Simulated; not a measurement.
The cost of calculations on Hf30TaO64

The system is a supercell of composition Hf30TaO64 with a charge of −3 per cell. A run at the HSE06 level (95 atoms, 1×1×1 k mesh) finished in 27 s, on one NVIDIA H100 GPU and 4 threads of an AMD EPYC 7R13 (Zen 3), building on an earlier run. Every run below took under a minute.

Cell: 95 atoms, edges of 10.589, 11.438 and 10.203 Å, angles of 90°, 90° and 62.4°, 11.53 Å³ per atom. Single points with forces, computed with an electronic-structure code. Settings: a 1×1×1 k mesh; no spin polarisation. Hardware for each run: one NVIDIA H100 GPU and 4 threads of an AMD EPYC 7R13 (Zen 3).

Method  Basis                         Gap (eV)  Largest force (eV/Å)  Wall time  Notes
PBE     PAW (an earlier set), 420 eV  3.92      0.010                 3.8 s      started from an earlier run
r²SCAN  PAW (an earlier set), 500 eV  4.33      0.324                 7.8 s
HSE06   PAW (an earlier set), 420 eV  5.45      0.468                 27 s       started from an earlier run; also populations and analysis of states

No ratio to PBE is drawn for r²SCAN or HSE06, since the runs differ in settings. From PBE to HSE06 the gap goes from 3.92 to 5.45 eV.

Each time is the wall time of a single run on a shared host, where other jobs can slow it. Other jobs may have used the GPU too. The times of the program are those of a development build of December 2026. Gaps lie between the cell's highest filled and lowest empty level on the k mesh. The results hold for the settings shown, and need not be converged.
